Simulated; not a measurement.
# What PBE and PBE0 cost for C2H10B2

C2H10B2 has 14 atoms, and is taken here with a charge of −1 and with spin multiplicity 2. A run at the PBE0-D4/def2-TZVPD level (238 basis functions) needed 35 s, on 4 threads of an Arm Neoverse V2, building on an earlier run. Every run below took under a minute.

Neighbour distances include: C–C 1.53 Å, B–C 1.58 Å, B–B 1.79 Å, C–H 1.11 to 1.12 Å. Single points, computed with an electronic-structure code. Settings: def2-TZVPD (238 functions); unrestricted; no search from other starts; started from an earlier run. Hardware for each run: 4 threads of an Arm Neoverse V2.
- PBE-D4: 32 s; energy −131.72431 hartree
- r²SCAN-D4: 47 s; energy −131.83606 hartree
- PBE0-D4: 35 s; energy −131.75652 hartree

No ratio to PBE-D4 is drawn for r²SCAN-D4 or PBE0-D4, because of a start from an earlier run. The highest filled level lies above zero in at least one run, where the extra charge is then held only by the finite basis.

The PBE0-D4 run was launched with `dft run in.yaml --threads 4 --pin off --events-out ev --progress --plain --max-ram 3916MiB`.

Each time is the wall time of a single run on a host shared with other jobs, which makes it rough. The times of the program are those of a development build of December 2026. The results hold for the settings shown, and need not be converged.
